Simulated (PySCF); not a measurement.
# Timings for C7H14GeO: KT2 and PBE0

C7H14GeO (SMILES C=C(CC=CCC)[O][GeH3]) has 23 atoms, and is taken here as neutral and with spin multiplicity 1. An NMR calculation at the PBE0/pcSseg-1 level (247 basis functions) needed 2.2 min in PySCF, on 1 thread of an Arm Neoverse N1. Every run below took under five minutes.

Neighbour distances include: Ge–O 1.80 Å, C–O 1.35 Å, C–C 1.34 to 1.53 Å, Ge–H 1.53 to 1.54 Å. NMR calculations, run with PySCF 2.14.0 (with in-house routines). Settings: pcSseg-1 (247 functions); density fitting. Hardware for each run: 1 thread of an Arm Neoverse N1.
- KT2: 2.0 min; mean C shielding 100.4 ppm, mean H shielding 27.84 ppm, HOMO–LUMO gap 4.60 eV
- PBE0 (also field gradients and fields on a grid): 2.2 min; mean C shielding 96.8 ppm, mean H shielding 27.94 ppm, HOMO–LUMO gap 6.83 eV

No ratio is drawn from the two times, since the runs differ in settings.

Times are wall-clock times, each measured once on a host shared with other jobs, which makes it rough. Results belong to these settings; their convergence is not shown here.
